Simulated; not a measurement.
# NiSi3P4: results and run times by method

The system is a crystal of composition NiSi3P4. A run at the HSE06 level (8 atoms, 4×4×4 k mesh) took 56 s, on 4 threads of an AMD EPYC 9R45 (Zen 5). Every run below took under five minutes.

Cell: 8 atoms, space group I-42m, edges of 6.343 Å, angles of 131.9°, 131.9° and 70.4°, 17.32 Å³ per atom. Single points with forces, stress and bands on a path, run with an electronic-structure code. Settings: no spin polarisation. Each run used 4 threads of an AMD EPYC 9R45 (Zen 5).
- PBE (plane waves to 420 eV with PAW; 8×8×8 mesh): 3.9 s; gap 0.31 eV, pressure 2.4 GPa, largest force 0.057 eV/Å
- r²SCAN (plane waves to 500 eV with PAW; 8×8×8 mesh): 6.2 s; gap 0.44 eV, pressure 0.0 GPa, largest force 0.001 eV/Å
- HSE06 (plane waves to 420 eV with PAW; 4×4×4 mesh; also fields on a grid): 56 s; gap 0.91 eV, pressure −0.7 GPa, largest force 0.062 eV/Å
- PBE0 (plane waves to 420 eV with PAW; 4×4×4 mesh): 54 s; gap 1.56 eV, pressure −0.9 GPa, largest force 0.074 eV/Å

No ratio to PBE is drawn for r²SCAN, HSE06 or PBE0, since the runs differ in settings.

Starting cell: 8 atoms, space group I-42m, edges of 6.388 Å, angles of 131.9°, 131.9° and 70.4°, 17.70 Å³ per atom. Relaxations of cell and atoms, computed with an electronic-structure code. Settings: a 6×6×6 k mesh; no spin polarisation. Each run used 4 threads of an Intel Xeon at 2.5 GHz (Skylake/Cascade Lake).
- PBEsol (plane waves to 420 eV with PAW): 38 s; relaxed volume 17.24 Å³/atom, gap 0.26 eV
- r²SCAN (plane waves to 500 eV with PAW; also fields on a grid): 2.2 min; relaxed volume 17.32 Å³/atom, gap 0.44 eV

No ratio is drawn from the two times, since the runs differ in settings.

The HSE06 run was launched with `dft run input.yaml --threads 4 --pin off --max-ram 5529MiB --backend cpu --events-out ev --progress --plain --runs-dir out`.

Each time is the wall time of a single run on a shared host, where other jobs can slow it. The program was a development build of December 2026, and later builds may differ in speed. Gaps are read on the k mesh, which can miss the band edges. The results hold for the settings shown, and need not be converged.
